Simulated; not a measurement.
# C5H5N3O at 2 levels of theory: results, times and hardware

C5H5N3O (SMILES N#Cc1n[nH]cc1CO) has 14 atoms, and is taken here as neutral and with spin multiplicity 1. A run at the r²SCAN-D4/def2-SVP level (151 basis functions) took 1.9 s, on 4 threads of an Arm Neoverse V2. Every run below took under ten seconds.

Neighbour distances include: C–O 1.41 Å, N–N 1.32 Å, C–N 1.15 to 1.35 Å, C–C 1.38 to 1.50 Å. Single points, computed with an electronic-structure code. Each run used 4 threads of an Arm Neoverse V2.

| Method | Basis | Energy (hartree) | Wall time | Notes |
| --- | --- | --- | --- | --- |
| r²SCAN-D4 | def2-SVP (151 functions) | −432.41122 | 1.9 s | no search from other starts |
| HF | STO-3G (50 functions) | −424.92856 | 0.20 s |  |

No cost ratio is given, since the runs differ in settings.

The r²SCAN-D4/def2-SVP run was launched with `dft run input.yaml --threads 4 --pin off --max-ram 7830MiB --events-out events.jsonl --progress --plain --runs-dir runs`.

Times are wall-clock times, each measured once on a shared host, where other jobs can slow it. The times of the program are those of a development build of December 2026. Unless noted, its times include a search for a lower state from other starts. The results hold for the settings shown, and need not be converged.
